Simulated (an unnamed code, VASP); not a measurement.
CsGeBr3: PBEsol and r²SCAN

The system is a periodic cell of composition CsGeBr3. A relaxation of cell and atoms at the r²SCAN+rVV10 level (10 atoms, 4×4×4 k mesh) took 3.6 min in the unnamed code, on 2 threads of an AMD EPYC 7R13 (Zen 3).

Starting cell: 10 atoms, edges of 7.841 Å, angles of 59.3°, 33.58 Å³ per atom. Relaxation of cell and atoms, run with the unnamed code. Settings: plane waves to 500 eV with PAW; a 4×4×4 k mesh; no spin polarisation. r²SCAN+rVV10 took 3.6 min on 2 threads of an AMD EPYC 7R13 (Zen 3). Result: relaxed volume 34.69 Å³/atom, gap 1.16 eV.

The cell is the same as at the start above. Single point with forces and stress, computed with VASP 6.6.1. Settings: plane waves to 500 eV with PAW (Br, Cs_sv, Ge_d); a 4×4×4 k mesh; no spin polarisation; PBEsol, with 1 MPI rank on an AMD EPYC (Zen 5). Result: gap 0.59 eV, pressure 0.0 GPa, largest force 0.013 eV/Å.

The r²SCAN+rVV10 run was launched with:
    dft run input.yaml --threads 2 --pin off --max-ram 20275MiB --backend cpu --events-out ev --progress --plain --runs-dir out

Times are wall-clock times, each measured once on a host shared with other jobs, which makes it rough. The times of the unnamed code are those of a development build of December 2026. Gaps are read on the k mesh, which can miss the band edges. Results belong to these settings; their convergence is not shown here.
